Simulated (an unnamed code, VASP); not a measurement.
# What PBE and r²SCAN cost for TiTe2

The system is a crystal of composition TiTe2. A run at the r²SCAN level (3 atoms, 6×6×4 k mesh) took 6.9 s in the unnamed code, on 1 thread of an Intel Xeon Platinum 8488C (Sapphire Rapids).

Cell: 3 atoms, space group P6/mmm, edges of 4.451, 4.451 and 4.806 Å, angles of 90°, 90° and 120°, 27.49 Å³ per atom. Single points with forces and stress, computed with the unnamed code. Settings: a 6×6×4 k mesh; no spin polarisation.

| Method | Basis | Gap (eV) | Pressure (GPa) | Wall time | Hardware |
| --- | --- | --- | --- | --- | --- |
| PBE | PAW, 420 eV | none | 16.3 | 5.8 s | 1 thread, Arm Neoverse V2 |
| r²SCAN | PAW, 500 eV | none | 16.1 | 6.9 s | 1 thread, Intel Xeon Platinum 8488C (Sapphire Rapids) |

No ratio is drawn from the two times, since the runs differ in hardware and settings.

Starting cell: 3 atoms, space group P6/mmm, edges of 5.283, 5.283 and 3.115 Å, angles of 90°, 90° and 120°, 25.10 Å³ per atom. Relaxation of cell and atoms, computed with the unnamed code. Settings: plane waves to 500 eV with PAW; a 12×12×14 k mesh; no spin polarisation. r²SCAN took 89 s on 1 thread of an Intel Xeon Platinum 8488C (Sapphire Rapids). Result: relaxed volume 25.16 Å³/atom, no gap.

Another cell: 3 atoms, space group P6/mmm, edges of 4.366, 4.366 and 4.664 Å, angles of 90°, 90° and 60°, 25.67 Å³ per atom. Single point with forces, stress and populations, computed with VASP 6.6.1. Settings: plane waves to 520 eV with PAW (Te, Ti_sv); a 9×9×7 k mesh; noncollinear spin; r²SCAN+SOC. Result: pressure 23.1 GPa.

The r²SCAN (single point) run was launched with `dft run input.yaml --threads 1 --pin off --max-ram 3072MiB --backend cpu --events-out ev --progress --plain --runs-dir out`.

Each time is the wall time of a single run on a host shared with other jobs, which makes it rough. The times of the unnamed code are those of a development build of December 2026. The results hold for the settings shown, and need not be converged.
